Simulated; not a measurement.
C2H7AlF3P: results and run times by method

C2H7AlF3P has 14 atoms, and is taken here as neutral and with spin multiplicity 1. A run at the CCSD(T)/def2-SVP level (141 basis functions) needed 40 s, on 4 threads of an Intel Xeon at 2.5 GHz, building on an earlier run.

Neighbour distances include: Al–P 2.42 Å, Al–F 1.67 to 1.68 Å, C–P 1.82 Å, P–H 1.42 Å. Single points, run with an electronic-structure code. Settings: no search from other starts. Each run used 4 threads of an Intel Xeon at 2.5 GHz.

Method     Basis                      Energy (hartree)  Correlation energy (hartree)  HOMO–LUMO gap (eV)  Dipole (D)  Wall time  Notes
PBE-D4     def2-TZVP (271 functions)  −963.50782        –                             6.46                –           4.9 s      started from an earlier run
B97M-V     def2-TZVP (271 functions)  −963.94198        –                             6.94                –           20 s       started from an earlier run
r²SCAN-D4  def2-TZVP (271 functions)  −963.97958        –                             7.08                –           8.5 s      started from an earlier run
HF         6-31G (85 functions)       −960.84478        –                             15.77               –           1.2 s
B3LYP-D4   def2-TZVP (271 functions)  −964.26599        –                             8.26                –           8.5 s      started from an earlier run
HSE06-D4   def2-TZVP (271 functions)  −963.54532        –                             7.94                6.81        14 s       started from an earlier run; also forces
PBE0-D4    def2-TZVP (271 functions)  −963.57644        –                             8.71                –           9.0 s      started from an earlier run
MP2        def2-TZVP (271 functions)  −962.57488        −1.32557                      –                   –           14 s       15 frozen orbitals; started from an earlier run
RPA@PBE    def2-TZVP (271 functions)  −963.25581        −2.09431                      –                   –           18 s       15 frozen orbitals; started from an earlier run
CCSD(T)    def2-SVP (141 functions)   −961.68217        −1.11266                      –                   –           40 s       15 frozen orbitals; started from an earlier run

No ratio to PBE-D4/def2-TZVP is drawn for the higher levels, because of different settings or a start from an earlier run.

The CCSD(T)/def2-SVP run was launched with:
    dft run in.yaml --threads 4 --pin off --events-out ev --progress --plain --max-ram 4787MiB

Each time is the wall time of a single run on a shared host, where other jobs can slow it. The program was a development build of December 2026, and later builds may differ in speed. Results belong to these settings; their convergence is not shown here.
